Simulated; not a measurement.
# B6As: results and run times by method

The system is a crystal of composition B6As. A run at the r²SCAN level (14 atoms, 6×6×8 k mesh) finished in 37 s, on 1 thread of an Intel Xeon at 2.7 GHz. Every run below took under a minute.

Starting cell: 14 atoms, space group P-3m1, edges of 6.150, 6.150 and 4.600 Å, angles of 90°, 90° and 120°, 10.76 Å³ per atom. Relaxation of cell and atoms, run with an electronic-structure code. Settings: plane waves to 420 eV with PAW; a 3×3×4 k mesh; no spin polarisation. PBE took 45 s on 1 thread of an Intel Xeon at 2.7 GHz. Result: relaxed volume 10.79 Å³/atom, no gap.

Another cell: 14 atoms, space group P-3m1, edges of 6.350, 6.350 and 4.317 Å, angles of 90°, 90° and 120°, 10.77 Å³ per atom. Single point with forces and stress, computed with an electronic-structure code. Settings: plane waves to 500 eV with PAW; a 6×6×8 k mesh; no spin polarisation. r²SCAN took 37 s on 1 thread of an Intel Xeon at 2.7 GHz. Result: no gap, pressure −1.5 GPa, largest force 0.166 eV/Å.

The r²SCAN run was launched with `dft run input.yaml --threads 1 --pin off --max-ram 2560MiB --backend cpu --events-out ev --progress --plain --runs-dir out`.

Times are wall-clock times, each measured once on a host shared with other jobs, which makes it rough. The program was a development build of December 2026, and later builds may differ in speed. The results hold for the settings shown, and need not be converged.
